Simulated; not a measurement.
Timings for FeNHO3: PBE, RPA@PBE and more

FeNHO3 has 6 atoms, and is taken here as neutral and with spin multiplicity 1. A run at the RPA@PBE/def2-TZVP level (175 basis functions) finished in 3.5 s, on 4 threads of an Arm Neoverse V1, building on an earlier run. Every run below took under a minute.

Neighbour distances: Fe–O 1.58 to 1.60 Å, Fe–N 1.67 Å, N–H 1.05 Å. Single points, computed with an electronic-structure code. Settings: no search from other starts. Each one ran with 4 threads of an Arm Neoverse V1.

Method    Basis                      Energy (hartree)  Correlation energy (hartree)  HOMO–LUMO gap (eV)  Dipole (D)  Wall time  Notes
BLYP-D4   def2-TZVP (175 functions)  −1544.83282       –                             0.88                –           1.6 s      started from an earlier run
PBE-D4    def2-TZVP (175 functions)  −1544.26743       –                             0.89                –           1.5 s      started from an earlier run
B97M-V    def2-TZVP (175 functions)  −1544.32482       –                             0.96                –           6.0 s      started from an earlier run
r²SCAN    def2-SVPD (131 functions)  −1551.61475       –                             –                   2.15        3.9 s      scalar-relativistic; also forces
HF        def2-TZVP (175 functions)  −1541.43560       –                             8.53                –           6.5 s      started from an earlier run
BHLYP-D4  def2-TZVP (175 functions)  −1544.23747       –                             4.68                –           8.0 s      started from an earlier run
LC-ωPBE   def2-TZVP (175 functions)  −1544.20621       –                             7.32                –           5.5 s      started from an earlier run
PBE0-D4   def2-TZVP (175 functions)  −1544.07808       –                             2.68                –           2.5 s      started from an earlier run
MP2       def2-TZVP (175 functions)  −1543.20386       −1.76826                      –                   –           15 s       9 frozen orbitals; started from an earlier run
RPA@PBE   def2-TZVP (175 functions)  −1543.91578       −2.68347                      –                   –           3.5 s      9 frozen orbitals; started from an earlier run

No ratio to PBE-D4/def2-TZVP is drawn for the higher levels, because of different settings or a start from an earlier run.

The RPA@PBE/def2-TZVP run was launched with:
    dft run in.yaml --threads 4 --pin off --events-out ev --progress --plain --max-ram 3916MiB

Times are wall-clock times, each measured once on a host shared with other jobs, which makes it rough. The times of the program are those of a development build of December 2026. Results belong to these settings; their convergence is not shown here.
